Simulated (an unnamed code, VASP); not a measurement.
# The cost of calculations on Mg8O8

The system is a slab of composition Mg8O8. A relaxation of the atoms at the r²SCAN level (16 atoms, 9×6×1 k mesh) needed 4.8 min in the unnamed code, on 2 threads of an Arm Neoverse V2.

Starting cell: 16 atoms, edges of 2.975, 4.208 and 24.414 Å, angles of 90°. Relaxation of the atoms, computed with VASP 6.6.1. Settings: plane waves to 520 eV with PAW (Mg, O); a 9×6×1 k mesh; no spin polarisation; PBEsol. Result: gap 2.13 eV.

Another structure of this composition, at the start: 16 atoms, edges of 2.973, 4.204 and 25.405 Å, angles of 90°. Relaxation of the atoms, run with the unnamed code. Further output: fields on a grid. Settings: plane waves to 500 eV with PAW; a 9×6×1 k mesh; no spin polarisation. r²SCAN took 4.8 min on 2 threads of an Arm Neoverse V2. Result: gap 2.72 eV.

The r²SCAN run was launched with `dft run input.yaml --threads 2 --pin off --max-ram 5120MiB --backend cpu --events-out ev --progress --plain --runs-dir out`.

Times are wall-clock times, each measured once on a host shared with other jobs, which makes it rough. The times of the unnamed code are those of a development build of December 2026. Gaps lie between the cell's highest filled and lowest empty level on the k mesh. The results hold for the settings shown, and need not be converged.
